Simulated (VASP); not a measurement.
# Timings for SnBrCl: PBE and HSE06

The system is a slab of composition SnBrCl. A run at the HSE06-D3(BJ) level (3 atoms, 6×6×1 k mesh) took 68 min in VASP, with 1 MPI rank on an Intel Xeon.

Cell: 3 atoms, edges of 4.090, 4.090 and 32.000 Å, angles of 90°, 90° and 120°. Single points with forces and stress, computed with VASP 6.6.1. Settings: plane waves to 400 eV with PAW (Br, Cl, Sn_d); a 6×6×1 k mesh; no spin polarisation.
- PBE-D3(BJ): 2.3 min with 1 MPI rank on an Intel Xeon Platinum 8481C (Sapphire Rapids); gap 2.62 eV, largest force 0.003 eV/Å
- HSE06-D3(BJ) (also fields on a grid): 68 min with 1 MPI rank on an Intel Xeon; gap 3.35 eV, largest force 0.154 eV/Å

No cost ratio is given, since the runs differ in hardware and settings. From PBE-D3(BJ) to HSE06-D3(BJ) the gap goes from 2.62 to 3.35 eV. The time of HSE06-D3(BJ) includes a first step with PBE, which took 63 s.

Each step of the HSE06-D3(BJ) run was launched with `mpirun -np 1 vasp_std > vasp.out`.

Times are wall-clock times, each measured once on a shared host, where other jobs can slow it. Gaps lie between the cell's highest filled and lowest empty level on the k mesh. The results hold for the settings shown, and need not be converged.
